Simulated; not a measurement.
# Rb4H4 at 3 levels of theory: results, times and hardware

Rb4H4 has 8 atoms, and is taken here as neutral and with spin multiplicity 3, which need not be its ground state. A run at the PBE0-D4/def2-TZVP level (156 basis functions) finished in 18 s, on 4 threads of an Arm Neoverse V1. Every run below took under a minute.

Neighbour distances: Rb–Rb 4.01 to 5.40 Å, Rb–H 2.58 to 2.94 Å. Single points, computed with an electronic-structure code. Settings: def2-TZVP (156 functions); unrestricted; no search from other starts; core potential. Each run used 4 threads of an Arm Neoverse V1.

| Method | Energy (hartree) | Wall time | Notes |
| --- | --- | --- | --- |
| PBE-D4 | −98.62931 | 7.0 s | started from an earlier run |
| r²SCAN-D4 | −98.68583 | 15 s | started from an earlier run |
| PBE0-D4 | −98.61153 | 18 s |  |

No ratio to PBE-D4 is drawn for r²SCAN-D4 or PBE0-D4, because of different settings or a start from an earlier run.

The PBE0-D4 run was launched with `dft run in.yaml --threads 4 --pin off --events-out ev --progress --plain --max-ram 3916MiB`.

Times are wall-clock times, each measured once on a host shared with other jobs, which makes it rough. The times of the program are those of a development build of December 2026. Results belong to these settings; their convergence is not shown here.
